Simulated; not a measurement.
# What PBE and full CI cost for CHSe

CHSe (SMILES [CH]=[Se]) has 3 atoms, and is taken here as neutral and with spin multiplicity 4, which need not be its ground state. A run at the full CI/STO-3G level (24 basis functions) took 1.0 s, on 1 thread of an Arm Neoverse V2.

Neighbour distances: C–Se 1.70 Å, C–H 1.08 Å. Single points, run with an electronic-structure code. Settings: STO-3G (24 functions); unrestricted. Each run used 1 thread of an Arm Neoverse V2.

| Method | Energy (hartree) | Correlation energy (hartree) | Wall time | Notes |
| --- | --- | --- | --- | --- |
| PBE | −2412.39713 | – | 2.2 s |  |
| SVWN5 | −2408.86173 | – | 1.3 s |  |
| r²SCAN | −2412.94720 | – | 6.9 s |  |
| HF | −2411.37660 | – | 0.24 s |  |
| B3LYP | −2412.86283 | – | 1.8 s |  |
| HSE06 | −2412.61906 | – | 1.9 s |  |
| PBE0 | −2412.62232 | – | 1.7 s |  |
| B2PLYP | −2412.49849 | – | 2.0 s | 10 frozen orbitals |
| MP2 | −2411.40633 | −0.02973 | 0.28 s | 10 frozen orbitals |
| RPA@PBE | −2411.45269 | −0.09073 | 3.6 s | 10 frozen orbitals |
| CCSD(T) | −2411.42060 | −0.04400 | 0.40 s | 10 frozen orbitals |
| CCSDT | −2411.42077 | −0.04416 | 0.72 s | 10 frozen orbitals |
| CCSDT(Q) | −2411.42078 | −0.04417 | 1.1 s | 10 frozen orbitals |
| CCSDTQ | −2411.42078 | −0.04418 | 1.7 min | 10 frozen orbitals |
| full CI | −2411.42076 | – | 1.0 s | 10 frozen orbitals |

No ratio to PBE is drawn for the higher levels, since the runs differ in settings. CCSDTQ lies 0.18 millihartree below CCSD(T).

The full CI run was launched with `dft run in.yaml --threads 1 --pin off --max-ram 2610MiB --events-out events.jsonl --progress --plain --runs-dir runs`.

Each time is the wall time of a single run on a host shared with other jobs, which makes it rough. The program was a development build of December 2026, and later builds may differ in speed. Unless noted, its times include a search for a lower state from other starts. The results hold for the settings shown, and need not be converged.
